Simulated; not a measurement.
# How long does CCSD(T) take for C2H2AlN?

C2H2AlN (SMILES C=C=[N][Al]) has 6 atoms, and is taken here as neutral and with spin multiplicity 1. A run at the CCSD(T)/def2-TZVPP level (163 basis functions) took 19 s, on 2 threads of an Arm Neoverse V1. Every run below took under a minute.

Neighbour distances: Al–N 1.82 Å, C–N 1.21 Å, C–C 1.32 Å, C–H 1.09 Å. Single points, computed with an electronic-structure code. Each run used 2 threads of an Arm Neoverse V1.

| Method | Basis | Energy (hartree) | Correlation energy (hartree) | HOMO–LUMO gap (eV) | Dipole (D) | Wall time | Notes |
| --- | --- | --- | --- | --- | --- | --- | --- |
| PBE0 | def2-TZVPD (172 functions) | −374.34940 | – | 4.22 | 0.17 | 3.3 s | also forces |
| CCSD(T) | def2-TZVPP (163 functions) | −373.90674 | −0.60494 | – | – | 19 s | 8 frozen orbitals |

No ratio is drawn from the two times, since the runs differ in settings.

Another geometry was used too. Neighbour distances: Al–N 1.79 Å, C–N 1.21 Å, C–C 1.30 Å, C–H 1.07 Å. Single point, run with an electronic-structure code. Settings: def2-SVP (70 functions); no search from other starts. r²SCAN-D4 took 0.95 s on 2 threads of an Arm Neoverse V1. Result: energy −374.28094 hartree.

The CCSD(T)/def2-TZVPP run was launched with `dft run input.yaml --threads 2 --pin off --max-ram 4350MiB --events-out events.jsonl --progress --plain --runs-dir runs`.

Each time is the wall time of a single run on a shared host, where other jobs can slow it. The program was a development build of December 2026, and later builds may differ in speed. Unless noted, its times include a search for a lower state from other starts. The results hold for the settings shown, and need not be converged.
